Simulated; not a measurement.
# B2SiH3F: results and run times by method

B2SiH3F (SMILES BB=[SiH]F) has 7 atoms, and is taken here as neutral and with spin multiplicity 1. A run at the r²SCAN-D4/def2-SVP level (75 basis functions) finished in 5.4 s, on 1 thread of an Intel Xeon at 2.5 GHz (Skylake/Cascade Lake).

Neighbour distances include: Si–F 1.63 Å, B–Si 1.84 Å, B–B 1.53 Å, Si–H 1.46 Å. Single points, run with an electronic-structure code. Each one ran with 1 thread of an Intel Xeon at 2.5 GHz (Skylake/Cascade Lake).

| Method | Basis | Energy (hartree) | HOMO–LUMO gap (eV) | Wall time | Notes |
| --- | --- | --- | --- | --- | --- |
| r²SCAN-D4 | def2-SVP (75 functions) | −440.43922 | 1.96 | 5.4 s | no search from other starts |
| HF | STO-3G (27 functions) | −433.97298 | – | 1.4 s |  |

No cost ratio is given, since the runs differ in settings. A busy host probably lengthened the run of r²SCAN-D4/def2-SVP.

The r²SCAN-D4/def2-SVP run was launched with `dft run input.yaml --threads 1 --pin off --max-ram 2610MiB --events-out events.jsonl --progress --plain --runs-dir runs`.

Each time is the wall time of a single run on a host shared with other jobs, which makes it rough. The times of the program are those of a development build of December 2026. Unless noted, its times include a search for a lower state from other starts. Results belong to these settings; their convergence is not shown here.
